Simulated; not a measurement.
# Ti23CuO47: results and run times by method

The system is a supercell of composition Ti23CuO47 with a charge of −1 per cell. A run at the HSE06 level (71 atoms, 1×1×1 shifted k mesh) finished in 16 s, on one NVIDIA GB200 GPU and 8 threads of an Arm Neoverse V2. Every run below took under a minute.

Cell: 71 atoms, edges of 9.183, 9.183 and 8.817 Å, angles of 90°, 10.47 Å³ per atom. Single points with forces, populations and analysis of states, run with an electronic-structure code. Settings: a 1×1×1 shifted k mesh; no spin polarisation; symmetry off.
- PBE (plane waves to 420 eV with PAW): 6.1 s on one NVIDIA H100 GPU and 4 threads of an AMD EPYC 7R13 (Zen 3); gap 0.69 eV, largest force 0.201 eV/Å
- r²SCAN (plane waves to 500 eV with PAW): 3.6 s on one NVIDIA GB200 GPU and 8 threads of an Arm Neoverse V2; gap 0.72 eV, largest force 0.178 eV/Å
- HSE06 (plane waves to 420 eV with PAW): 16 s on one NVIDIA GB200 GPU and 8 threads of an Arm Neoverse V2; gap 1.55 eV, largest force 1.058 eV/Å
- PBE0 (plane waves to 420 eV with PAW): 35 s on one NVIDIA H100 GPU and 4 threads of an AMD EPYC 7R13 (Zen 3); gap 2.28 eV, largest force 1.090 eV/Å

No ratio to PBE is drawn for r²SCAN, HSE06 or PBE0, because of different hardware or settings or a GPU on a shared host. The gap is 0.86 eV wider with HSE06 than with PBE.

The HSE06 run was launched with `dft run in.yaml --threads 8 --pin off --max-ram 118750MiB --runs-dir r --events-out ev --progress --plain --backend cuda --devices 0, --max-vram 170GiB`.

Times are wall-clock times, each measured once on a shared host, where other jobs can slow it. Other jobs may have used the GPU too. The times of the program are those of a development build of December 2026. Gaps lie between the cell's highest filled and lowest empty level on the k mesh. The 1×1×1 mesh is coarse, and a denser one would cost more. Results belong to these settings; their convergence is not shown here.
